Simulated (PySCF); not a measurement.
Timings for C8H13: B97-2 and PBE0

C8H13 (SMILES C[C+]1CC(C)C2CC12) has 21 atoms, and is taken here with a charge of +1 and with spin multiplicity 1. An NMR calculation at the PBE0/pcseg-1 level (177 basis functions) needed 44 s in PySCF, on 1 thread of an AMD EPYC. Every run below took under a minute.

Neighbour distances: C–C 1.40 to 1.56 Å, C–H 1.08 to 1.10 Å. NMR calculations, computed with PySCF 2.14.0 (with in-house routines). Settings: density fitting. Each one ran with 1 thread of an AMD EPYC.

Method  Basis                    Mean C shielding (ppm)  Mean H shielding (ppm)  HOMO–LUMO gap (eV)  Wall time  Notes
B97-2   6-31G* (138 functions)   118.3                   29.39                   5.54                37 s       also field gradients
PBE0    pcseg-1 (177 functions)  111.4                   28.72                   5.83                44 s

No cost ratio is given, since the runs differ in settings.

Times are wall-clock times, each measured once on a host shared with other jobs, which makes it rough. The results hold for the settings shown, and need not be converged.
